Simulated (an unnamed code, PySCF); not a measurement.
# C6H6O2S: results and run times by method

C6H6O2S (SMILES COC(=O)c1ccsc1) has 15 atoms, and is taken here as neutral and with spin multiplicity 1. A run at the CCSD(T)/def2-SVP level (160 basis functions) needed 49 s in the unnamed code, on 4 threads of an Arm Neoverse V2.

Neighbour distances: C–S 1.71 to 1.72 Å, C–O 1.21 to 1.42 Å, C–C 1.35 to 1.47 Å, C–H 1.07 to 1.09 Å. NMR calculations, run with PySCF 2.14.0 (with in-house routines). Settings: pcSseg-1 (190 functions); density fitting. Each one ran with 1 thread of an Arm Neoverse V2.
- KT2 (continuum solvent, acetone): mean C shielding 65.6 ppm, mean H shielding 25.69 ppm, HOMO–LUMO gap 4.12 eV
- B97-2 (continuum solvent, chloroform): mean C shielding 59.4 ppm, mean H shielding 25.83 ppm, HOMO–LUMO gap 5.72 eV

Another geometry was used too. Neighbour distances: C–S 1.72 to 1.74 Å, C–O 1.21 to 1.43 Å, C–C 1.37 to 1.48 Å, C–H 1.09 to 1.10 Å. Single points, run with the unnamed code. Each one ran with 4 threads of an Arm Neoverse V2.
- MP2 (def2-TZVPP, 374 functions; 13 frozen orbitals): 11 s; energy −779.70460 hartree, correlation energy −1.58948 hartree
- CCSD(T) (def2-SVP, 160 functions; 13 frozen orbitals): 49 s; energy −778.91842 hartree, correlation energy −1.38066 hartree

No cost ratio is given, since the runs differ in settings.

Neighbour distances: C–S 1.71 to 1.72 Å, C–O 1.21 to 1.42 Å, C–C 1.35 to 1.47 Å, C–H 1.07 to 1.09 Å. Single point, computed with the unnamed code. Settings: def2-SVP (160 functions); no search from other starts. r²SCAN-D4 took 1.9 s on 4 threads of an Arm Neoverse V2. Result: energy −780.25288 hartree.

The CCSD(T)/def2-SVP run was launched with `dft run input.yaml --threads 4 --pin off --max-ram 7830MiB --events-out events.jsonl --progress --plain --runs-dir runs`.

Times are wall-clock times, each measured once on a host shared with other jobs, which makes it rough. The unnamed code was a development build of December 2026, and later builds may differ in speed. Unless noted, its times include a search for a lower state from other starts. The results hold for the settings shown, and need not be converged.
